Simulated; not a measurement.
# Timings for GaBNF: PBE0 and CCSD(T)

GaBNF (SMILES [F][Ga]1[B]=[N]1) has 4 atoms, and is taken here as neutral and with spin multiplicity 1. A run at the CCSD(T)/def2-TZVPP level (141 basis functions) finished in 63 s, on 1 thread of an Intel Xeon at 2.5 GHz (Skylake/Cascade Lake).

Neighbour distances: Ga–F 1.73 Å, Ga–N 1.91 Å, Ga–B 1.94 Å, B–N 1.30 Å. Single points, run with an electronic-structure code. Hardware for each run: 1 thread of an Intel Xeon at 2.5 GHz (Skylake/Cascade Lake).

| Method | Basis | Energy (hartree) | Correlation energy (hartree) | HOMO–LUMO gap (eV) | Dipole (D) | Wall time | Notes |
| --- | --- | --- | --- | --- | --- | --- | --- |
| PBE0 | def2-TZVPD (168 functions) | −2103.89696 | – | 4.55 | 1.93 | 12 s | also forces |
| CCSD(T) | def2-TZVPP (141 functions) | −2102.64234 | −0.78474 | – | – | 63 s | 12 frozen orbitals |

No ratio is drawn from the two times, since the runs differ in settings.

The CCSD(T)/def2-TZVPP run was launched with `dft run input.yaml --threads 1 --pin off --max-ram 2610MiB --events-out events.jsonl --progress --plain --runs-dir runs`.

Each time is the wall time of a single run on a host shared with other jobs, which makes it rough. The times of the program are those of a development build of December 2026. Unless noted, its times include a search for a lower state from other starts. The results hold for the settings shown, and need not be converged.
